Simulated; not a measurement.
# What r²SCAN and CCSD(T) cost for C6H8Cl2

C6H8Cl2 (SMILES CC1=CCC(Cl)C1Cl) has 16 atoms, and is taken here as neutral and with spin multiplicity 1. A run at the CCSD(T)/def2-SVP level (160 basis functions) took 43 s, on 4 threads of an Arm Neoverse V2.

Neighbour distances: C–Cl 1.82 to 1.85 Å, C–C 1.35 to 1.54 Å, C–H 1.10 to 1.11 Å. Single points, computed with an electronic-structure code. Hardware for each run: 4 threads of an Arm Neoverse V2.

| Method | Basis | Energy (hartree) | Correlation energy (hartree) | HOMO–LUMO gap (eV) | Dipole (D) | Wall time | Notes |
| --- | --- | --- | --- | --- | --- | --- | --- |
| PBE0 | def2-SVPD (238 functions) | −1152.83845 | – | 6.49 | 1.73 | 8.1 s | also forces |
| MP2 | def2-TZVPP (382 functions) | −1152.33453 | −1.37489 | – | – | 13 s | 16 frozen orbitals |
| CCSD(T) | def2-SVP (160 functions) | −1151.59735 | −1.20588 | – | – | 43 s | 16 frozen orbitals |

No ratio to PBE0/def2-SVPD is drawn for MP2/def2-TZVPP or CCSD(T)/def2-SVP, since the runs differ in settings.

Another geometry was used too. Neighbour distances: C–Cl 1.79 to 1.80 Å, C–C 1.33 to 1.53 Å, C–H 1.07 to 1.09 Å. Single point, run with an electronic-structure code. Settings: def2-SVP (160 functions); no search from other starts. r²SCAN-D4 took 2.2 s on 4 threads of an Arm Neoverse V2. Result: energy −1153.19142 hartree.

The CCSD(T)/def2-SVP run was launched with `dft run input.yaml --threads 4 --pin off --max-ram 7830MiB --events-out events.jsonl --progress --plain --runs-dir runs`.

Times are wall-clock times, each measured once on a shared host, where other jobs can slow it. The times of the program are those of a development build of December 2026. Unless noted, its times include a search for a lower state from other starts. The results hold for the settings shown, and need not be converged.
